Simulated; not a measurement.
# What PBE and CCSD(T) cost for C2H11NSi2

C2H11NSi2 has 16 atoms, and is taken here with a charge of +1 and with spin multiplicity 2. A run at the CCSD(T)/def2-TZVPP level (331 basis functions) took 33 s, on one NVIDIA H100 GPU and 2 threads of an AMD EPYC 7R13 (Zen 3). Every run below took under a minute.

Neighbour distances include: Si–Si 2.34 Å, Si–N 1.73 Å, Si–C 1.88 Å, C–C 1.53 Å. Single points, run with an electronic-structure code. Settings: unrestricted. Each one ran with one NVIDIA H100 GPU and 2 threads of an AMD EPYC 7R13 (Zen 3).

| Method | Basis | Energy (hartree) | Correlation energy (hartree) | Wall time | Notes |
| --- | --- | --- | --- | --- | --- |
| PBE-D4 | def2-TZVPP (331 functions) | −715.86175 | – | 8.5 s |  |
| r²SCAN-D4 | def2-TZVPP (331 functions) | −716.20583 | – | 14 s |  |
| B3LYP-D4 | def2-TZVPP (331 functions) | −716.40637 | – | 5.5 s |  |
| PBE0-D4 | def2-TZVPP (331 functions) | −715.93266 | – | 6.0 s |  |
| ωB97M-V | def2-TZVPP (331 functions) | −716.19555 | – | 11 s |  |
| B2PLYP | def2-TZVPP (331 functions) | −715.95568 | – | 7.5 s | 13 frozen orbitals |
| MP2 | def2-QZVPP (641 functions) | −715.10169 | −0.82391 | 11 s | 13 frozen orbitals |
| CCSD(T) | def2-TZVPP (331 functions) | −715.14100 | −0.88789 | 33 s | 13 frozen orbitals |

No ratio to PBE-D4/def2-TZVPP is drawn for the higher levels, because of different settings or searches for a lower state. The T1 diagnostic reaches 0.045, so coupled cluster is less dependable here than usual.

The CCSD(T)/def2-TZVPP run was launched with `dft run in.yaml --threads 2 --pin off --events-out ev --progress --plain --max-ram 32768MiB --backend cuda --devices 0, --max-vram 18GiB`.

Times are wall-clock times, each measured once on a host shared with other jobs, which makes it rough. Other jobs may have used the GPU too. The times of the program are those of a development build of December 2026. Unless noted, its times include a search for a lower state from other starts. The results hold for the settings shown, and need not be converged.
